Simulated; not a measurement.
# C5H5F3: results and run times by method

C5H5F3 (SMILES FC1=CC(F)C(F)C1) has 13 atoms, and is taken here as neutral and with spin multiplicity 1. A run at the CCSD(T)/def2-SVP level (137 basis functions) took 42 s, on 8 threads of an Intel Xeon at 2.5 GHz. Every run below took under a minute.

Neighbour distances: C–F 1.32 to 1.39 Å, C–C 1.33 to 1.54 Å, C–H 1.08 to 1.09 Å. Single points, computed with an electronic-structure code. Hardware for each run: 8 threads of an Intel Xeon at 2.5 GHz.

| Method | Basis | Energy (hartree) | Correlation energy (hartree) | HOMO–LUMO gap (eV) | Dipole (D) | Wall time | Notes |
| --- | --- | --- | --- | --- | --- | --- | --- |
| LDA | def2-TZVPP (318 functions) | −489.57690 | – | 5.37 | – | 9.5 s |  |
| revPBE-D4 | def2-TZVPP (318 functions) | −493.12438 | – | 5.46 | – | 12 s |  |
| B97M-V | def2-TZVPP (318 functions) | −493.14885 | – | 6.02 | – | 23 s |  |
| r²SCAN-D4 | def2-TZVPP (318 functions) | −493.01487 | – | 5.90 | 0.80 | 15 s | also forces |
| BHLYP-D4 | def2-TZVPP (318 functions) | −493.03058 | – | 9.93 | – | 15 s |  |
| HSE06-D4 | def2-TZVPP (318 functions) | −492.72016 | – | 6.92 | – | 17 s |  |
| PBE0-D4 | def2-TZVPP (318 functions) | −492.74366 | – | 7.70 | – | 21 s |  |
| B2PLYP | def2-TZVPP (318 functions) | −492.91539 | – | – | – | 22 s | 8 frozen orbitals |
| MP2 | def2-TZVPP (318 functions) | −492.28342 | −1.53994 | – | – | 18 s | 8 frozen orbitals |
| RPA@PBE | def2-TZVPP (318 functions) | −493.04016 | −2.38675 | – | – | 11 s | 8 frozen orbitals |
| CCSD(T) | def2-SVP (137 functions) | −491.43779 | −1.28661 | – | – | 42 s | 8 frozen orbitals |

No ratio to LDA/def2-TZVPP is drawn for the higher levels, because of different settings or possibly different loads on the hosts.

The CCSD(T)/def2-SVP run was launched with `dft run in.yaml --threads 8 --pin off --events-out ev --progress --plain --max-ram 20889MiB`.

Each time is the wall time of a single run on a host shared with other jobs, which makes it rough. The times of the program are those of a development build of December 2026. Unless noted, its times include a search for a lower state from other starts. Results belong to these settings; their convergence is not shown here.
